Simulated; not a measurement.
# Timings for AlSiH3SeF: HF and r²SCAN

AlSiH3SeF has 7 atoms, and is taken here as neutral and with spin multiplicity 2. A run at the r²SCAN-D4/def2-SVP level (97 basis functions) took 3.6 s, on 2 threads of an Arm Neoverse V2. Every run below took under ten seconds.

Neighbour distances include: Si–Se 2.35 Å, Al–Se 2.67 Å, Al–Si 2.75 Å, Al–F 1.67 Å. Single points, run with an electronic-structure code. Settings: unrestricted. Each run used 2 threads of an Arm Neoverse V2.

| Method | Basis | Energy (hartree) | Wall time | Notes |
| --- | --- | --- | --- | --- |
| r²SCAN-D4 | def2-SVP (97 functions) | −3034.49087 | 3.6 s | no search from other starts |
| HF | STO-3G (44 functions) | −2997.93048 | 0.75 s |  |

No ratio is drawn from the two times, since the runs differ in settings.

The r²SCAN-D4/def2-SVP run was launched with `dft run input.yaml --threads 2 --pin off --max-ram 4350MiB --events-out events.jsonl --progress --plain --runs-dir runs`.

Each time is the wall time of a single run on a shared host, where other jobs can slow it. The program was a development build of December 2026, and later builds may differ in speed. Unless noted, its times include a search for a lower state from other starts. Results belong to these settings; their convergence is not shown here.
